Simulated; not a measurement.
# What r²SCAN and CCSD(T) cost for CHS2Si

CHS2Si (SMILES [S][SiH]=C=S) has 5 atoms, and is taken here as neutral and with spin multiplicity 2. A run at the CCSD(T)/def2-SVP level (73 basis functions) took 11 s, on 2 threads of an Intel Xeon Platinum 8259CL (Cascade Lake).

Neighbour distances: Si–S 1.97 Å, C–S 1.55 Å, Si–C 1.78 Å, Si–H 1.48 Å. Single points, computed with an electronic-structure code. Settings: unrestricted. Hardware for each run: 2 threads of an Intel Xeon Platinum 8259CL (Cascade Lake).

| Method | Basis | Energy (hartree) | Correlation energy (hartree) | Wall time | Notes |
| --- | --- | --- | --- | --- | --- |
| MP2 | def2-TZVPP (171 functions) | −1123.01639 | −0.56509 | 70 s | 16 frozen orbitals |
| CCSD(T) | def2-SVP (73 functions) | −1122.53340 | −0.50968 | 11 s | 16 frozen orbitals |

No ratio is drawn from the two times, since the runs differ in settings. ⟨S²⟩ of the unrestricted determinant reaches 0.99, against 0.75 for a pure spin state.

Another geometry was used too. Neighbour distances: Si–S 1.99 Å, C–S 1.56 Å, Si–C 1.81 Å, Si–H 1.45 Å. Single point, computed with an electronic-structure code. Settings: def2-SVP (73 functions); unrestricted; no search from other starts. r²SCAN-D4 took 2.1 s on 2 threads of an Intel Xeon Platinum 8259CL (Cascade Lake). Result: energy −1124.06831 hartree.

The CCSD(T)/def2-SVP run was launched with `dft run input.yaml --threads 2 --pin off --max-ram 4350MiB --events-out events.jsonl --progress --plain --runs-dir runs`.

Times are wall-clock times, each measured once on a host shared with other jobs, which makes it rough. The times of the program are those of a development build of December 2026. Unless noted, its times include a search for a lower state from other starts. Results belong to these settings; their convergence is not shown here.
